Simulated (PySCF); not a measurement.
# What PBE and B3LYP cost for C14H14O3

C14H14O3 (SMILES Oc1ccc(CCc2cc(O)cc(O)c2)cc1) has 31 atoms, and is taken here as neutral and with spin multiplicity 1. An NMR calculation at the B3LYP/pcSseg-1 level (359 basis functions) took 3.7 min in PySCF, on 1 thread of an Intel Xeon at 2.3 GHz. Every run below took under five minutes.

Neighbour distances: C–O 1.36 Å, C–C 1.38 to 1.54 Å, O–H 0.96 Å, C–H 1.08 to 1.09 Å. NMR calculations, run with PySCF 2.14.0 (with in-house routines). Settings: pcSseg-1 (359 functions); density fitting. Each run used 1 thread of an Intel Xeon at 2.3 GHz.

| Method | Mean C shielding (ppm) | Mean H shielding (ppm) | HOMO–LUMO gap (eV) | Wall time |
| --- | --- | --- | --- | --- |
| PBE | 63.0 | 26.89 | 4.09 | 4.7 min |
| B3LYP | 59.5 | 27.08 | 5.62 | 3.7 min |
| PBE0 | 65.5 | 26.89 | 6.02 | 3.6 min |

At the same numerical settings on the same kind of machine, PBE0 took about 0.77 times as long as PBE. A ratio under one can come from fewer iterations or a quieter host.

Times are wall-clock times, each measured once on a host shared with other jobs, which makes it rough. Results belong to these settings; their convergence is not shown here.
